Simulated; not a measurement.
# The cost of calculations on In3AlSb4

The system is a crystal of composition In3AlSb4. A run at the HSE06 level (8 atoms, 4×2×2 k mesh) needed 3.8 min, on 4 threads of an Arm Neoverse V1. Every run below took under five minutes.

Cell: 8 atoms, space group Pmm2, edges of 4.567, 9.131 and 6.452 Å, angles of 90°, 33.63 Å³ per atom. Single points with forces, stress and bands on a path, run with an electronic-structure code. Settings: no spin polarisation. Each run used 4 threads of an Arm Neoverse V1.

| Method | Basis | k mesh | Gap (eV) | Pressure (GPa) | Largest force (eV/Å) | Wall time | Notes |
| --- | --- | --- | --- | --- | --- | --- | --- |
| PBE | PAW, 420 eV | 6×4×4 | 0.02 | 1.4 | 0.063 | 47 s |  |
| r²SCAN | PAW, 500 eV | 6×4×4 | 0.47 | 0.0 | 0.001 | 44 s | also fields on a grid |
| HSE06 | PAW, 420 eV | 4×2×2 | 0.72 | −0.2 | 0.024 | 3.8 min |  |

No ratio to PBE is drawn for r²SCAN or HSE06, since the runs differ in settings.

Starting cell: 8 atoms, space group Pmm2, edges of 4.618, 9.237 and 6.526 Å, angles of 90°, 34.80 Å³ per atom. Relaxation of cell and atoms, computed with an electronic-structure code. Settings: plane waves to 500 eV with PAW; a 6×4×4 k mesh; no spin polarisation. r²SCAN took 2.8 min on 4 threads of an Arm Neoverse V1. Result: relaxed volume 33.63 Å³/atom, gap 0.47 eV.

The HSE06 run was launched with `dft run input.yaml --threads 4 --pin off --max-ram 6451MiB --backend cpu --events-out ev --progress --plain --runs-dir out`.

Times are wall-clock times, each measured once on a shared host, where other jobs can slow it. The program was a development build of December 2026, and later builds may differ in speed. Gaps are read on the k mesh, which can miss the band edges. Results belong to these settings; their convergence is not shown here.
